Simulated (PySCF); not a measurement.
# What WP04 and PBE0 cost for C6H7FN2O

C6H7FN2O (SMILES N#CC1(F)CCCNC1=O) has 17 atoms, and is taken here as neutral and with spin multiplicity 1. An NMR calculation at the PBE0/pcSseg-1 level (205 basis functions) finished in 69 s in PySCF, on 1 thread of an Arm Neoverse N1. Every run below took under five minutes.

Neighbour distances include: C–F 1.38 Å, C–O 1.21 Å, C–N 1.16 to 1.45 Å, C–C 1.47 to 1.55 Å. NMR calculations, computed with PySCF 2.14.0 (with in-house routines). Settings: pcSseg-1 (205 functions); density fitting. Each one ran with 1 thread of an Arm Neoverse N1.
- PBE0 (also field gradients): 69 s; mean C shielding 107.0 ppm, mean H shielding 28.60 ppm, HOMO–LUMO gap 7.12 eV
- WP04: 61 s; mean C shielding 94.0 ppm, mean H shielding 28.91 ppm, HOMO–LUMO gap 5.98 eV

No ratio is drawn from the two times, since the runs differ in settings.

Each time is the wall time of a single run on a shared host, where other jobs can slow it. Results belong to these settings; their convergence is not shown here.
